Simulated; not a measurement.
# CHMgN at 2 levels of theory: results, times and hardware

CHMgN has 4 atoms, and is taken here as neutral and with spin multiplicity 1. A run at the r²SCAN-D4/def2-SVP level (51 basis functions) needed 2.2 s, on 1 thread of an AMD EPYC (Zen 3).

Neighbour distances: Mg–N 1.96 Å, Mg–C 2.13 Å, C–N 1.17 Å, Mg–H 1.57 Å. Single points, computed with an electronic-structure code. Hardware for each run: 1 thread of an AMD EPYC (Zen 3).

| Method | Basis | Energy (hartree) | Wall time | Notes |
| --- | --- | --- | --- | --- |
| r²SCAN-D4 | def2-SVP (51 functions) | −293.27669 | 2.2 s | no search from other starts |
| HF | STO-3G (20 functions) | −288.82408 | 0.32 s |  |

No cost ratio is given, since the runs differ in settings.

The r²SCAN-D4/def2-SVP run was launched with `dft run input.yaml --threads 1 --pin off --max-ram 2610MiB --events-out events.jsonl --progress --plain --runs-dir runs`.

Each time is the wall time of a single run on a host shared with other jobs, which makes it rough. The times of the program are those of a development build of December 2026. Unless noted, its times include a search for a lower state from other starts. Results belong to these settings; their convergence is not shown here.
